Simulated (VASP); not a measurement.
# The cost of calculations on BaPt4I

The system is a crystal of composition BaPt4I. A run at the r²SCAN level (6 atoms, 8×8×8 k mesh) finished in 9.0 min in VASP, with 1 MPI rank on an Intel Xeon. Every run below took under ten minutes.

Cell: 6 atoms, space group F-43m, edges of 5.634 Å, angles of 60°, 21.08 Å³ per atom. Single points with forces and stress, run with VASP 6.6.1. Settings: an 8×8×8 k mesh; no spin polarisation. Each one ran with 1 MPI rank on an Intel Xeon.
- PBE (plane waves to 500 eV with PAW (Ba_sv, I, Pt); also fields on a grid): 2.2 min; no gap, pressure 0.6 GPa, largest force 0.008 eV/Å
- r²SCAN (plane waves to 550 eV with PAW (Ba_sv, I, Pt)): 9.0 min; no gap, pressure −0.6 GPa, largest force 0.007 eV/Å

No ratio is drawn from the two times, since the runs differ in settings. The time of r²SCAN includes a first step with PBE, which took 2.3 min.

Each step of the r²SCAN run was launched with `mpirun -np 1 vasp_std > vasp.out`.

Each time is the wall time of a single run on a shared host, where other jobs can slow it. The results hold for the settings shown, and need not be converged.
